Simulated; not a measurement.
How long does HSE06 take for ZrNbN2?

The system is a crystal of composition ZrNbN2. A relaxation of cell and atoms at the HSE06 level (4 atoms, 6×6×6 k mesh) needed 4.5 min, on one NVIDIA H100 GPU and 2 threads of an AMD EPYC 7R13 (Zen 3). Every run below took under ten minutes.

Starting cell: 4 atoms, space group R-3m, edges of 5.497 Å, angles of 34.1°, 11.63 Å³ per atom. Relaxations of cell and atoms, run with an electronic-structure code. Settings: no spin polarisation.

Method  Basis        k mesh    Relaxed volume (Å³/atom)  Gap (eV)  Wall time  Hardware                                            Notes
BLYP    PAW, 420 eV  10×10×10  11.86                     none      11 s       2 threads, AMD EPYC 9R45 (Zen 5)
PBE     PAW, 420 eV  10×10×10  11.43                     none      10 s       2 threads, AMD EPYC 9R45 (Zen 5)
r²SCAN  PAW, 500 eV  10×10×10  11.36                     none      15 s       2 threads, AMD EPYC 9R45 (Zen 5)
HSE06   PAW, 420 eV  6×6×6     11.16                     none      4.5 min    1 × NVIDIA H100 + 2 threads, AMD EPYC 7R13 (Zen 3)
PBE0    PAW, 420 eV  6×6×6     11.16                     none      5.1 min    1 × NVIDIA H100 + 2 threads, AMD EPYC 7R13 (Zen 3)  also fields on a grid

No ratio to PBE is drawn for r²SCAN, HSE06 or PBE0, since the runs differ in hardware or settings.

The r²SCAN run was launched with:
    dft run input.yaml --threads 2 --pin off --max-ram 5632MiB --backend cpu --events-out ev --progress --plain --runs-dir out

Each time is the wall time of a single run on a shared host, where other jobs can slow it. Other jobs may have used the GPU too. The times of the program are those of a development build of December 2026. The results hold for the settings shown, and need not be converged.
